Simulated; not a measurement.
# CH6NO at 2 levels of theory: results, times and hardware

CH6NO (SMILES [NH3+]CO) has 9 atoms, and is taken here with a charge of +1 and with spin multiplicity 3, which need not be its ground state. A run at the PBE0/def2-TZVPD level (168 basis functions) took 40 s, on 1 thread of an Intel Xeon at 2.5 GHz (Skylake/Cascade Lake). Every run below took under a minute.

Neighbour distances include: C–O 1.37 Å, C–N 1.50 Å, O–H 0.97 Å, N–H 1.03 Å. Single point, computed with an electronic-structure code. Settings: def2-TZVPD (168 functions); unrestricted. PBE0 took 40 s on 1 thread of an Intel Xeon at 2.5 GHz (Skylake/Cascade Lake). Result: energy −171.02503 hartree.

Another geometry was used too. Neighbour distances include: C–O 1.38 Å, C–N 1.50 Å, O–H 0.96 Å, N–H 1.03 Å. Single point, computed with an electronic-structure code. Settings: def2-SVP (72 functions); unrestricted; no search from other starts. r²SCAN-D4 took 4.8 s on 1 thread of an Intel Xeon at 2.5 GHz (Skylake/Cascade Lake). Result: energy −170.91058 hartree.

The PBE0/def2-TZVPD run was launched with `dft run input.yaml --threads 1 --pin off --max-ram 2610MiB --events-out events.jsonl --progress --plain --runs-dir runs`.

Each time is the wall time of a single run on a shared host, where other jobs can slow it. The times of the program are those of a development build of December 2026. Unless noted, its times include a search for a lower state from other starts. Results belong to these settings; their convergence is not shown here.
